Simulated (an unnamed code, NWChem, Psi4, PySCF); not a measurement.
# How long does CCSD(T) take for BSiH4F?

BSiH4F (SMILES FB[SiH3]) has 7 atoms, and is taken here as neutral and with spin multiplicity 1. A run at the CCSD(T)/def2-TZVPP level (160 basis functions) needed 38 s in the unnamed code, on 2 threads of an Intel Xeon at 2.5 GHz.

Neighbour distances: B–Si 2.04 Å, B–F 1.32 Å, Si–H 1.49 Å, B–H 1.20 Å. Single points, computed with Psi4 1.11.

| Method | Basis | Energy (hartree) | Correlation energy (hartree) | HOMO–LUMO gap (eV) | Dipole (D) | Hardware | Notes |
| --- | --- | --- | --- | --- | --- | --- | --- |
| BP86 | cc-pVDZ (66 functions) | −416.62684 | – | 4.24 | 0.29 | 1 thread, Intel Xeon 6975P-C (Granite Rapids) | also forces |
| HF | def2-SVP (66 functions) | −415.21813 | – | 13.41 | 0.67 | 1 thread, Intel Xeon 6975P-C (Granite Rapids) | also forces |
| ωB97M-V | 6-311+G** (98 functions) | −416.57878 | – | 10.55 | 0.59 | 1 thread, Intel Xeon Platinum 8124M (Skylake/Cascade Lake) |  |
| B2PLYP | 6-311+G** (98 functions) | −416.42287 | – | – | – | 1 thread, Intel Xeon Platinum 8124M (Skylake/Cascade Lake) | 7 frozen orbitals; density fitting for correlation |
| MP2 | pcseg-2 (150 functions) | −415.93194 | −0.46385 | – | – | 1 thread, Intel Xeon 6975P-C (Granite Rapids) | 7 frozen orbitals |
| MP3 | 6-311+G** (98 functions) | −415.87460 | −0.42382 | – | – | 1 thread, Intel Xeon Platinum 8488C (Sapphire Rapids) | 7 frozen orbitals |
| CCSD(T) | def2-SVP (66 functions) | −415.63535 | −0.41722 | – | – | 1 thread, Intel Xeon 6975P-C (Granite Rapids) | 7 frozen orbitals |

No ratio to BP86/cc-pVDZ is drawn for the higher levels, since the runs differ in hardware or settings.

The geometry is the same as above. Single points, run with NWChem 7.3.0.

| Method | Basis | Energy (hartree) | Correlation energy (hartree) | HOMO–LUMO gap (eV) | Dipole (D) | Hardware | Notes |
| --- | --- | --- | --- | --- | --- | --- | --- |
| BLYP | jun-cc-pV(D+d)Z | −416.58133 | – | – | – | 1 thread, AMD EPYC 9R14 (Zen 4) |  |
| r²SCAN-D3(BJ) | cc-pVDZ | −416.51653 | – | – | – | 1 thread, Intel Xeon Platinum 8488C (Sapphire Rapids) |  |
| B3LYP | 6-31G* (57 functions) | −416.61493 | – | 6.23 | 0.32 | 1 thread, Intel Xeon Platinum 8488C (Sapphire Rapids) | Cartesian functions; also forces |
| MP2 | def2-SVP (66 functions) | −415.58803 | −0.36990 | – | – | 1 thread, Intel Xeon Platinum 8488C (Sapphire Rapids) | 7 frozen orbitals |

No ratio to BLYP/jun-cc-pV(D+d)Z is drawn for r²SCAN-D3(BJ)/cc-pVDZ, B3LYP/6-31G* or MP2/def2-SVP, since the runs differ in hardware and settings.

Another geometry was used too. Neighbour distances: B–Si 2.04 Å, B–F 1.32 Å, Si–H 1.50 Å, B–H 1.22 Å. NMR calculations, computed with PySCF 2.14.0 (with in-house routines). Settings: pcSseg-2 (171 functions); density fitting. Each one ran with 1 thread of an Arm Neoverse N1.

| Method | Mean H shielding (ppm) | HOMO–LUMO gap (eV) |
| --- | --- | --- |
| PBE | 26.75 | 4.12 |
| PBE0 | 26.93 | 6.44 |

Another geometry was used too. Neighbour distances: B–Si 2.03 Å, B–F 1.32 Å, Si–H 1.49 Å, B–H 1.20 Å. Single points, run with the unnamed code. Settings: def2-TZVPP (160 functions). Each run used 2 threads of an Intel Xeon at 2.5 GHz.

| Method | Energy (hartree) | Correlation energy (hartree) | Wall time | Notes |
| --- | --- | --- | --- | --- |
| PBE-D4 | −416.37669 | – | 3.9 s |  |
| r²SCAN-D4 | −416.58257 | – | 6.0 s |  |
| B3LYP-D4 | −416.71096 | – | 5.5 s |  |
| CCSD(T) | −416.00359 | −0.52685 | 38 s | 7 frozen orbitals |

At the same numerical settings on the same kind of machine, r²SCAN-D4 took about 1.5 times as long as PBE-D4, B3LYP-D4 about 1.4 times and CCSD(T) about 9.6 times.

The CCSD(T)/def2-TZVPP run was launched with `dft run in.yaml --threads 2 --pin off --events-out ev --progress --plain --max-ram 4352MiB`.

Each time is the wall time of a single run on a shared host, where other jobs can slow it. The unnamed code was a development build of December 2026, and later builds may differ in speed. Unless noted, its times include a search for a lower state from other starts. Results belong to these settings; their convergence is not shown here.
